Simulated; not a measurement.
# Timings for Ge23H32: PBE, PBE0 and more

Ge23H32 has 55 atoms, and is taken here with a charge of −1 and with spin multiplicity 2. A run at the PBE0-D4/def2-SVP level (896 basis functions) took 52 s, on one NVIDIA H100 GPU and 11 threads of an AMD EPYC 7R13 (Zen 3). Every run below took under a minute.

Neighbour distances: Ge–Ge 2.44 to 2.46 Å, Ge–H 1.55 to 1.56 Å. Single points, run with an electronic-structure code. Settings: def2-SVP (896 functions); unrestricted; no search from other starts; density fitting. Each one ran with one NVIDIA H100 GPU and 11 threads of an AMD EPYC 7R13 (Zen 3).

| Method | Energy (hartree) | Wall time | Notes |
| --- | --- | --- | --- |
| PBE-D4 | −47777.71814 | 14 s | started from an earlier run |
| PBE0-D4 | −47779.00887 | 52 s |  |
| r²SCANh-D4 | −47784.67154 | 56 s | started from an earlier run |

No ratio to PBE-D4 is drawn for PBE0-D4 or r²SCANh-D4, because of different settings or a start from an earlier run. The highest filled level lies above zero in at least one run, where the extra charge is then held only by the finite basis.

The PBE0-D4 run was launched with `dft run in.yaml --threads 11 --pin off --events-out ev --progress --plain --max-ram 110592MiB --backend cuda --devices 0, --max-vram 75GiB`.

Each time is the wall time of a single run on a host shared with other jobs, which makes it rough. The times of the program are those of a development build of December 2026. Results belong to these settings; their convergence is not shown here.
